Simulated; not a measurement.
# How long does CCSD(T) take for GaAlGeH5F?

GaAlGeH5F has 9 atoms, and is taken here as neutral and with spin multiplicity 1. A run at the CCSD(T)/def2-SVP level (121 basis functions) finished in 14 s, on 2 threads of an Intel Xeon 6975P-C (Granite Rapids).

Neighbour distances include: Ga–Ge 3.01 Å, Al–Ge 2.52 Å, Ga–F 2.03 Å, Al–F 1.85 Å. Single points, computed with an electronic-structure code. Hardware for each run: 2 threads of an Intel Xeon 6975P-C (Granite Rapids).

| Method | Basis | Energy (hartree) | Correlation energy (hartree) | HOMO–LUMO gap (eV) | Dipole (D) | Wall time | Notes |
| --- | --- | --- | --- | --- | --- | --- | --- |
| PBE0 | def2-TZVPD (236 functions) | −4346.52528 | – | 5.06 | 3.51 | 8.4 s | also forces |
| MP2 | def2-TZVPP (239 functions) | −4343.81911 | −0.81906 | – | – | 6.9 s | 24 frozen orbitals |
| CCSD(T) | def2-SVP (121 functions) | −4343.02048 | −0.74333 | – | – | 14 s | 24 frozen orbitals |

No ratio to PBE0/def2-TZVPD is drawn for MP2/def2-TZVPP or CCSD(T)/def2-SVP, since the runs differ in settings.

The CCSD(T)/def2-SVP run was launched with `dft run input.yaml --threads 2 --pin off --max-ram 4350MiB --events-out events.jsonl --progress --plain --runs-dir runs`.

Each time is the wall time of a single run on a shared host, where other jobs can slow it. The times of the program are those of a development build of December 2026. Unless noted, its times include a search for a lower state from other starts. The results hold for the settings shown, and need not be converged.
